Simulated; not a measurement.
The cost of calculations on CH2GaO

CH2GaO (SMILES [CH2]1[O+]=[Ga-2]1) has 5 atoms, and is taken here with a charge of −1 and with spin multiplicity 1. A run at the CCSD(T)/def2-TZVPPD level (165 basis functions) took 16 s, on 2 threads of an Intel Xeon 6975P-C (Granite Rapids). Every run below took under a minute.

Neighbour distances: Ga–O 1.94 Å, Ga–C 2.05 Å, C–O 1.43 Å, C–H 1.11 Å. Single points, run with an electronic-structure code. Hardware for each run: 2 threads of an Intel Xeon 6975P-C (Granite Rapids).

Method   Basis                        Energy (hartree)  Correlation energy (hartree)  HOMO–LUMO gap (eV)  Wall time  Notes
PBE0     def2-TZVPD (149 functions)   −2039.05007       –                             3.60                1.3 s      also forces
CCSD(T)  def2-TZVPPD (165 functions)  −2037.83283       −0.68188                      –                   16 s       11 frozen orbitals

No cost ratio is given, since the runs differ in settings. The highest filled level lies above zero in at least one run, where the extra charge is then held only by the finite basis.

Another geometry was used too. Neighbour distances: Ga–O 1.84 Å, Ga–C 2.02 Å, C–O 1.48 Å, C–H 1.11 to 1.12 Å. Single point, computed with an electronic-structure code. Settings: def2-SVPD (97 functions); no search from other starts. r²SCAN-D4 took 0.62 s on 2 threads of an Intel Xeon 6975P-C (Granite Rapids). Result: energy −2038.98732 hartree, HOMO–LUMO gap 2.89 eV.

The highest filled level lies above zero in at least one run, where the extra charge is then held only by the finite basis.

The CCSD(T)/def2-TZVPPD run was launched with:
    dft run input.yaml --threads 2 --pin off --max-ram 4350MiB --events-out events.jsonl --progress --plain --runs-dir runs

Times are wall-clock times, each measured once on a host shared with other jobs, which makes it rough. The times of the program are those of a development build of December 2026. Unless noted, its times include a search for a lower state from other starts. Results belong to these settings; their convergence is not shown here.
